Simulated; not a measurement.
# Timings for In3Ga4AlP8: PBEsol and r²SCAN

The system is a crystal of composition In3Ga4AlP8. A relaxation of cell and atoms at the r²SCAN level (16 atoms, 6×6×4 k mesh) took 11 min, on 2 threads of a virtual AMD Turin (Zen 5).

Starting cell: 16 atoms, space group R3m, edges of 7.953, 7.953 and 7.974 Å, angles of 60.1°, 60.1° and 60°, 22.32 Å³ per atom. Relaxation of cell and atoms, computed with an electronic-structure code. Further output: fields on a grid. Settings: plane waves to 500 eV with PAW; a 6×6×4 k mesh; no spin polarisation. r²SCAN took 11 min on 2 threads of a virtual AMD Turin (Zen 5). Result: relaxed volume 22.30 Å³/atom, gap 1.38 eV.

Starting cell: 16 atoms, space group R3m, edges of 7.927, 7.927 and 7.947 Å, angles of 60.1°, 60.1° and 60°, 22.10 Å³ per atom. Relaxation of cell and atoms, run with an electronic-structure code. Settings: plane waves to 420 eV with PAW; a 6×6×4 k mesh; no spin polarisation. PBEsol took 7.5 min on 2 threads of an Intel Xeon Platinum 8259CL (Cascade Lake). Result: relaxed volume 22.08 Å³/atom, gap 0.94 eV.

The r²SCAN run was launched with `dft run input.yaml --threads 2 --pin off --max-ram 5120MiB --backend cpu --events-out ev --progress --plain --runs-dir out`.

Times are wall-clock times, each measured once on a host shared with other jobs, which makes it rough. The times of the program are those of a development build of December 2026. Gaps are read on the k mesh, which can miss the band edges. Results belong to these settings; their convergence is not shown here.
